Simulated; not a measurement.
# Be3TeSe2: results and run times by method

The system is a crystal of composition Be3TeSe2. A run at the r²SCAN level (6 atoms, 10×10×10 k mesh) finished in 51 s, on 1 thread of an Intel Xeon Platinum 8559C (Emerald Rapids). Every run below took under a minute.

Cell: 6 atoms, space group Imm2, edges of 6.543 Å, angles of 146.4°, 60° and 131.9°, 19.06 Å³ per atom. Single points, run with an electronic-structure code. Settings: a 10×10×10 k mesh; no spin polarisation. Hardware for each run: 1 thread of an Intel Xeon Platinum 8559C (Emerald Rapids).

| Method | Basis | Gap (eV) | Pressure (GPa) | Largest force (eV/Å) | Wall time | Notes |
| --- | --- | --- | --- | --- | --- | --- |
| PBE | PAW, 420 eV | 2.06 | – | – | 24 s | started from an earlier run; also analysis of states |
| r²SCAN | PAW, 500 eV | 2.46 | −0.5 | 0.010 | 51 s | also forces and stress |

No cost ratio is given, since the runs differ in settings.

The r²SCAN run was launched with `dft run input.yaml --threads 1 --pin off --max-ram 2560MiB --backend cpu --events-out ev --progress --plain --runs-dir out`.

Times are wall-clock times, each measured once on a host shared with other jobs, which makes it rough. The program was a development build of December 2026, and later builds may differ in speed. Gaps are read on the k mesh, which can miss the band edges. The results hold for the settings shown, and need not be converged.
